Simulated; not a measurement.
# CH3OSbSi at 2 levels of theory: results, times and hardware

CH3OSbSi has 7 atoms, and is taken here as neutral and with spin multiplicity 1. A run at the r²SCAN-D4/def2-SVP level (87 basis functions) needed 3.9 s, on 1 thread of an Arm Neoverse V1. Every run below took under ten seconds.

Neighbour distances: Si–Sb 2.52 Å, Si–O 1.51 Å, Si–C 1.90 Å, C–H 1.09 Å. Single points, run with an electronic-structure code. Each run used 1 thread of an Arm Neoverse V1.

| Method | Basis | Energy (hartree) | Wall time | Notes |
| --- | --- | --- | --- | --- |
| r²SCAN-D4 | def2-SVP (87 functions) | −644.66590 | 3.9 s | no search from other starts; core potential |
| HF | STO-3G (49 functions) | −6649.85493 | 1.6 s |  |

No cost ratio is given, since the runs differ in settings.

The r²SCAN-D4/def2-SVP run was launched with `dft run input.yaml --threads 1 --pin off --max-ram 2610MiB --events-out events.jsonl --progress --plain --runs-dir runs`.

Times are wall-clock times, each measured once on a host shared with other jobs, which makes it rough. The program was a development build of December 2026, and later builds may differ in speed. Unless noted, its times include a search for a lower state from other starts. The results hold for the settings shown, and need not be converged.
